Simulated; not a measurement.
CH2GaInS: results and run times by method

CH2GaInS has 6 atoms, and is taken here as neutral and with spin multiplicity 1. A run at the r²SCAN-D4/def2-SVP level (100 basis functions) finished in 3.9 s, on 1 thread of an Arm Neoverse V2. Every run below took under ten seconds.

Neighbour distances include: In–S 2.63 Å, In–C 2.40 Å, Ga–S 2.34 Å, C–S 1.88 Å. Single points, computed with an electronic-structure code. Each one ran with 1 thread of an Arm Neoverse V2.

Method     Basis                     Energy (hartree)  HOMO–LUMO gap (eV)  Wall time  Notes
r²SCAN-D4  def2-SVP (100 functions)  −2552.12860       2.97                3.9 s      no search from other starts; core potential
HF         STO-3G (61 functions)     −8015.40946       –                   6.6 s

No cost ratio is given, since the runs differ in settings.

The r²SCAN-D4/def2-SVP run was launched with:
    dft run input.yaml --threads 1 --pin off --max-ram 2610MiB --events-out events.jsonl --progress --plain --runs-dir runs

Each time is the wall time of a single run on a host shared with other jobs, which makes it rough. The program was a development build of December 2026, and later builds may differ in speed. Unless noted, its times include a search for a lower state from other starts. Results belong to these settings; their convergence is not shown here.
